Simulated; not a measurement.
# How long does CCSD(T) take for NbSiH4O4Cl5?

NbSiH4O4Cl5 has 15 atoms, and is taken here as neutral and with spin multiplicity 1. A run at the CCSD(T)/def2-TZVPP level took 81 s, on one NVIDIA H100 GPU and 4 threads of an AMD EPYC 7R13 (Zen 3).

Neighbour distances include: Nb–Cl 2.25 to 2.72 Å, Nb–O 1.99 Å, Si–O 1.63 to 1.69 Å, Nb–H 2.37 Å. The geometry comes from a search for a transition state. Single points, computed with an electronic-structure code. Settings: def2-TZVPP; core potential. Each one ran with one NVIDIA H100 GPU and 4 threads of an AMD EPYC 7R13 (Zen 3).

| Method | Energy (hartree) | Dipole (D) | Wall time | Notes |
| --- | --- | --- | --- | --- |
| LDA | −2940.72165 | 3.01 | 3.7 s | also forces |
| PBE-D4 | −2950.16846 | 3.04 | 3.8 s | also forces |
| B97M-V | −2950.77531 | 3.09 | 5.5 s | also forces |
| r²SCAN-D4 | −2951.25553 | 3.12 | 4.1 s | also forces |
| B3LYP-D4 | −2951.65415 | 2.99 | 4.0 s | also forces |
| PBE0-D4 | −2950.31979 | 3.03 | 4.1 s | also forces |
| ωB97M-V | −2951.20892 | 3.02 | 5.9 s | also forces |
| PBE-QIDH | −2949.71033 | – | 4.6 s |  |
| MP2 | −2947.80225 | – | 4.0 s |  |
| CCSD(T) | −2947.96232 | – | 81 s |  |

No ratio to PBE-D4 is drawn for the higher levels, because of different settings or a GPU on a shared host.

Times are wall-clock times, each measured once on a shared host, where other jobs can slow it. Other jobs may have used the GPU too. The program was a development build of December 2026, and later builds may differ in speed. Unless noted, its times include a search for a lower state from other starts. The results hold for the settings shown, and need not be converged.
